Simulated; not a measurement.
# How long does CCSD(T) take for C3H5LiZn?

C3H5LiZn has 10 atoms, and is taken here as neutral and with spin multiplicity 1. A run at the CCSD(T)/def2-SVP level (107 basis functions) finished in 19 s, on 2 threads of an Arm Neoverse V1.

Neighbour distances: Li–Zn 2.34 Å, C–C 1.39 to 1.42 Å, Li–C 2.08 to 2.14 Å, C–H 1.08 to 1.10 Å. Single points, run with an electronic-structure code. Hardware for each run: 2 threads of an Arm Neoverse V1.

| Method | Basis | Energy (hartree) | Correlation energy (hartree) | HOMO–LUMO gap (eV) | Dipole (D) | Wall time | Notes |
| --- | --- | --- | --- | --- | --- | --- | --- |
| PBE0 | def2-TZVPD (224 functions) | −1903.84047 | – | 3.48 | 0.67 | 10 s | also forces |
| MP2 | def2-TZVPP (246 functions) | −1903.15089 | −1.38917 | – | – | 9.6 s | 8 frozen orbitals |
| CCSD(T) | def2-SVP (107 functions) | −1902.22154 | −0.84016 | – | – | 19 s | 8 frozen orbitals |

No ratio to PBE0/def2-TZVPD is drawn for MP2/def2-TZVPP or CCSD(T)/def2-SVP, since the runs differ in settings.

The CCSD(T)/def2-SVP run was launched with `dft run input.yaml --threads 2 --pin off --max-ram 4350MiB --events-out events.jsonl --progress --plain --runs-dir runs`.

Each time is the wall time of a single run on a shared host, where other jobs can slow it. The times of the program are those of a development build of December 2026. Unless noted, its times include a search for a lower state from other starts. The results hold for the settings shown, and need not be converged.
